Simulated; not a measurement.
MgPt at 2 levels of theory: results, times and hardware

The system is a crystal of composition MgPt. A relaxation of cell and atoms at the r²SCAN level (2 atoms, 13×13×13 k mesh) took 50 s, on 1 thread of an Arm Neoverse N1. Every run below took under a minute.

Starting cell: 2 atoms, space group Pm-3m, edges of 3.299 Å, angles of 90°, 17.95 Å³ per atom. Relaxation of cell and atoms, run with an electronic-structure code. Further output: fields on a grid. Settings: plane waves to 500 eV with PAW; a 13×13×13 k mesh; no spin polarisation. r²SCAN took 50 s on 1 thread of an Arm Neoverse N1. Result: relaxed volume 15.43 Å³/atom, no gap.

Starting cell: 2 atoms, space group Pm-3m, edges of 3.192 Å, angles of 90°, 16.25 Å³ per atom. Relaxation of cell and atoms, run with an electronic-structure code. Settings: plane waves to 420 eV with PAW; an 18×18×18 k mesh; no spin polarisation. PBE took 32 s on 1 thread of an Arm Neoverse V2. Result: relaxed volume 15.91 Å³/atom, no gap.

The r²SCAN run was launched with:
    dft run input.yaml --threads 1 --pin off --max-ram 2048MiB --backend cpu --events-out ev --progress --plain --runs-dir out

Times are wall-clock times, each measured once on a host shared with other jobs, which makes it rough. The times of the program are those of a development build of December 2026. Results belong to these settings; their convergence is not shown here.
